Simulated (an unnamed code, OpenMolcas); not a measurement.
# How long does B3LYP take for CHFInN?

CHFInN (SMILES N#[C][InH][F]) has 5 atoms, and is taken here as neutral and with spin multiplicity 1. A geometry optimisation at the B3LYP-D4/def2-SVP level (73 basis functions) needed 29 s in the unnamed code, on 1 thread of an Arm Neoverse V2.

Neighbour distances at the start: In–F 1.53 Å, In–C 1.92 Å, C–N 1.22 Å, In–H 1.24 Å. Geometry optimisation, run with the unnamed code. Settings: def2-SVP (73 functions); core potential. B3LYP-D4 took 29 s on 1 thread of an Arm Neoverse V2. Result: energy −383.34227 hartree, dipole 3.87 D.

Another geometry was used too. Neighbour distances: In–F 1.95 Å, In–C 2.17 Å, C–N 1.14 Å, In–H 1.71 Å. Single point, computed with OpenMolcas 26.06. Settings: ANO-RCC-MB (43 functions); DKH2; HF. Result: energy −6069.40429 hartree, HOMO–LUMO gap 13.01 eV, dipole 3.53 D.

The B3LYP-D4/def2-SVP run was launched with `dft run input.yaml --threads 1 --pin off --max-ram 2048MiB --backend cpu --events-out ev --progress --plain --runs-dir out`.

Each time is the wall time of a single run on a shared host, where other jobs can slow it. The times of the unnamed code are those of a development build of December 2026. Unless noted, its times include a search for a lower state from other starts. Results belong to these settings; their convergence is not shown here.
